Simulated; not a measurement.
# Ti14GeSi32 at 3 levels of theory: results, times and hardware

The system is a supercell of composition Ti14GeSi32. A run at the r²SCAN level (47 atoms, 2×2×2 k mesh) needed 17 s, on 8 threads of an AMD EPYC 9R45 (Zen 5).

Cell: 47 atoms, edges of 9.568, 9.568 and 9.814 Å, angles of 104.3°, 104.3° and 119.7°, 14.48 Å³ per atom. Single points with forces, run with an electronic-structure code. Settings: a 2×2×2 k mesh; no spin polarisation. Hardware for each run: 8 threads of an AMD EPYC 9R45 (Zen 5).

| Method | Basis | Gap (eV) | Largest force (eV/Å) | Wall time |
| --- | --- | --- | --- | --- |
| LDA | PAW (an earlier set), 420 eV | none | 0.147 | 8.6 s |
| PBEsol | PAW (an earlier set), 420 eV | none | 0.071 | 11 s |
| r²SCAN | PAW (an earlier set), 500 eV | none | 0.280 | 17 s |

No ratio to LDA is drawn for r²SCAN, since the runs differ in settings.

The r²SCAN run was launched with `dft run input.yaml --threads 8 --pin off --max-ram 18841MiB --backend cpu --events-out ev --progress --plain --runs-dir out`.

Times are wall-clock times, each measured once on a shared host, where other jobs can slow it. The program was a development build of December 2026, and later builds may differ in speed. The results hold for the settings shown, and need not be converged.
